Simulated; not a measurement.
# Mo3O9: results and run times by method

Mo3O9 has 12 atoms, and is taken here as neutral and with spin multiplicity 3, which need not be its ground state. A run at the PBE0-D4/def2-TZVP level (399 basis functions) needed 12 s, on one NVIDIA H100 GPU and 2 threads of an AMD EPYC 7R13 (Zen 3). Every run below took under a minute.

Neighbour distances: Mo–Mo 3.53 Å, Mo–O 1.69 to 1.90 Å. Single points, computed with an electronic-structure code. Settings: def2-TZVP (399 functions); unrestricted; no search from other starts; core potential. Each run used one NVIDIA H100 GPU and 2 threads of an AMD EPYC 7R13 (Zen 3).

| Method | Energy (hartree) | Wall time | Notes |
| --- | --- | --- | --- |
| PBE-D4 | −881.87363 | 11 s | started from an earlier run |
| r²SCAN-D4 | −882.20857 | 11 s | started from an earlier run |
| PBE0-D4 | −881.58698 | 12 s |  |

No ratio to PBE-D4 is drawn for r²SCAN-D4 or PBE0-D4, because of different settings or a start from an earlier run.

The PBE0-D4 run was launched with `dft run in.yaml --threads 2 --pin off --events-out ev --progress --plain --max-ram 32768MiB --backend cuda --devices 0, --max-vram 18GiB`.

Times are wall-clock times, each measured once on a shared host, where other jobs can slow it. Other jobs may have used the GPU too. The times of the program are those of a development build of December 2026. The results hold for the settings shown, and need not be converged.
